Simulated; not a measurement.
What HF and r²SCAN cost for C2HFO

C2HFO has 5 atoms, and is taken here with a charge of +1 and with spin multiplicity 2. A run at the r²SCAN-D4/def2-SVP level (61 basis functions) took 2.4 s, on 1 thread of an AMD EPYC 7R43 (Zen 3).

Neighbour distances: C–F 1.28 Å, C–O 1.14 to 1.30 Å, C–H 1.09 Å. Single points, computed with an electronic-structure code. Settings: unrestricted. Each run used 1 thread of an AMD EPYC 7R43 (Zen 3).

Method     Basis                    Energy (hartree)  Wall time  Notes
r²SCAN-D4  def2-SVP (61 functions)  −251.04313        2.4 s      no search from other starts
HF         STO-3G (21 functions)    −246.86875        0.20 s

No ratio is drawn from the two times, since the runs differ in settings.

The r²SCAN-D4/def2-SVP run was launched with:
    dft run input.yaml --threads 1 --pin off --max-ram 2610MiB --events-out events.jsonl --progress --plain --runs-dir runs

Each time is the wall time of a single run on a shared host, where other jobs can slow it. The program was a development build of December 2026, and later builds may differ in speed. Unless noted, its times include a search for a lower state from other starts. The results hold for the settings shown, and need not be converged.
